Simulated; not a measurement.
# What HF and r²SCAN cost for C2H8O2Sn

C2H8O2Sn has 13 atoms, and is taken here as neutral and with spin multiplicity 1. A run at the r²SCAN-D4/def2-SVP level (122 basis functions) took 2.1 s, on 2 threads of an Arm Neoverse V2.

Neighbour distances include: Sn–O 2.53 Å, C–O 1.37 to 1.43 Å, C–C 1.52 Å, Sn–H 1.83 to 1.84 Å. Single points, computed with an electronic-structure code. Hardware for each run: 2 threads of an Arm Neoverse V2.
- r²SCAN-D4 (def2-SVP, 122 functions; no search from other starts; core potential): 2.1 s; energy −445.52694 hartree
- HF (STO-3G, 55 functions): 0.42 s; energy −6190.37065 hartree

No ratio is drawn from the two times, since the runs differ in settings.

The r²SCAN-D4/def2-SVP run was launched with `dft run input.yaml --threads 2 --pin off --max-ram 4350MiB --events-out events.jsonl --progress --plain --runs-dir runs`.

Times are wall-clock times, each measured once on a shared host, where other jobs can slow it. The times of the program are those of a development build of December 2026. Unless noted, its times include a search for a lower state from other starts. Results belong to these settings; their convergence is not shown here.
